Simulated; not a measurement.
# How long does PBE0 take for C16H18N2S?

C16H18N2S has 37 atoms, and is taken here with a charge of −1 and with spin multiplicity 2. A run at the PBE0-D4/def2-TZVP level (703 basis functions) finished in 9.0 s, on one NVIDIA H100 GPU and 2 threads of an AMD EPYC 7R13 (Zen 3).

Neighbour distances include: C–S 1.84 Å, N–N 1.27 Å, C–N 1.41 Å, C–C 1.39 to 1.54 Å. Single points, run with an electronic-structure code. Settings: def2-TZVP (703 functions); unrestricted; no search from other starts; density fitting. Each run used one NVIDIA H100 GPU and 2 threads of an AMD EPYC 7R13 (Zen 3).
- PBE-D4 (started from an earlier run): 8.0 s; energy −1127.45124 hartree
- revPBE-D4 (started from an earlier run): 7.5 s; energy −1128.37525 hartree
- PBE0-D4: 9.0 s; energy −1127.53687 hartree

No ratio to PBE-D4 is drawn for PBE0-D4, since the runs differ in settings. The highest filled level lies above zero in at least one run, where the extra charge is then held only by the finite basis.

The PBE0-D4 run was launched with `dft run in.yaml --threads 2 --pin off --events-out ev --progress --plain --max-ram 22528MiB --backend cuda --devices 0, --max-vram 18GiB`.

Times are wall-clock times, each measured once on a shared host, where other jobs can slow it. Other jobs may have used the GPU too. The program was a development build of December 2026, and later builds may differ in speed. The results hold for the settings shown, and need not be converged.
